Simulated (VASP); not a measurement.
CdPo: results and run times by method

The system is a crystal of composition CdPo. A run at the HSE06 level (2 atoms, 6×6×6 k mesh) finished in 55 min in VASP, with 1 MPI rank on an Intel Xeon Platinum 8488C (Sapphire Rapids).

Cell: 2 atoms, space group F-43m, edges of 4.829 Å, angles of 60°, 39.81 Å³ per atom. Single points, run with VASP 6.6.1. Settings: no spin polarisation.

Method  Basis                   k mesh    Gap (eV)  Pressure (GPa)  Wall time  Hardware
PBE     PAW (Cd, Po_d), 500 eV  6×6×6     none      0.0             14 s       1 MPI rank, Intel Xeon Platinum 8488C (Sapphire Rapids)
r²SCAN  PAW (Cd, Po_d), 550 eV  10×10×10  none      −1.1            5.0 min    1 MPI rank, AMD EPYC 7R13 (Zen 3)
HSE06   PAW (Cd, Po_d), 400 eV  6×6×6     –         −1.4            55 min     1 MPI rank, Intel Xeon Platinum 8488C (Sapphire Rapids)

No ratio to PBE is drawn for r²SCAN or HSE06, since the runs differ in hardware or settings. The times of r²SCAN and HSE06 include a first step with PBE, which took 47 s and 8.2 s.

Each step of the HSE06 run was launched with:
    mpirun -np 1 vasp_std > vasp.out

Times are wall-clock times, each measured once on a shared host, where other jobs can slow it. The results hold for the settings shown, and need not be converged.
